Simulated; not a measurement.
# Timings for C4H11PSSi: r²SCAN, CCSD(T) and more

C4H11PSSi (SMILES CC=C[SiH](P)SC) has 18 atoms, and is taken here as neutral and with spin multiplicity 1. A run at the CCSD(T)/def2-SVP level (165 basis functions) took 76 s, on 4 threads of an Arm Neoverse N1. Every run below took under five minutes.

Neighbour distances include: Si–S 2.15 Å, Si–P 2.26 Å, C–S 1.82 Å, Si–C 1.86 Å. Single points, computed with an electronic-structure code. Each run used 4 threads of an Arm Neoverse N1.
- MP2 (def2-TZVPP, 404 functions; 19 frozen orbitals): 25 s; energy −1186.32309 hartree, correlation energy −1.13117 hartree
- CCSD(T) (def2-SVP, 165 functions; 19 frozen orbitals): 76 s; energy −1185.69078 hartree, correlation energy −1.03274 hartree

No ratio is drawn from the two times, since the runs differ in settings.

Another geometry was used too. Neighbour distances include: Si–S 2.16 Å, Si–P 2.26 Å, C–S 1.82 Å, Si–C 1.88 Å. Single point, run with an electronic-structure code. Settings: def2-SVP (165 functions); no search from other starts. r²SCAN-D4 took 4.5 s on 4 threads of an Arm Neoverse N1. Result: energy −1187.47930 hartree.

The CCSD(T)/def2-SVP run was launched with `dft run input.yaml --threads 4 --pin off --max-ram 7830MiB --events-out events.jsonl --progress --plain --runs-dir runs`.

Each time is the wall time of a single run on a shared host, where other jobs can slow it. The times of the program are those of a development build of December 2026. Unless noted, its times include a search for a lower state from other starts. Results belong to these settings; their convergence is not shown here.
